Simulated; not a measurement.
# What PBE and CCSD(T) cost for ZnAlBH4

ZnAlBH4 has 7 atoms, and is taken here as neutral and with spin multiplicity 1. A run at the CCSD(T)/def2-TZVPP level (193 basis functions) took 64 s, on 2 threads of an Arm Neoverse V1.

Neighbour distances include: Zn–Al 2.52 Å, Al–B 2.10 Å, Zn–H 1.57 Å, Al–H 1.60 Å. Single points, run with an electronic-structure code. Settings: def2-TZVPP (193 functions). Hardware for each run: 2 threads of an Arm Neoverse V1.
- PBE-D4: 2.8 s; energy −2048.56253 hartree
- r²SCAN-D4: 5.5 s; energy −2048.95136 hartree
- B3LYP-D4: 4.0 s; energy −2049.11034 hartree
- PBE0-D4: 3.9 s; energy −2048.61306 hartree, HOMO–LUMO gap 4.18 eV
- ωB97M-V: 14 s; energy −2048.87261 hartree
- CCSD(T) (15 frozen orbitals): 64 s; energy −2047.37688 hartree, correlation energy −0.69981 hartree

At the same numerical settings on the same kind of machine, r²SCAN-D4 took about 2.0 times as long as PBE-D4, ωB97M-V about 4.9 times and CCSD(T) about 23 times.

The CCSD(T) run was launched with `dft run in.yaml --threads 2 --pin off --events-out ev --progress --plain --max-ram 4352MiB`.

Each time is the wall time of a single run on a host shared with other jobs, which makes it rough. The times of the program are those of a development build of December 2026. Unless noted, its times include a search for a lower state from other starts. The results hold for the settings shown, and need not be converged.
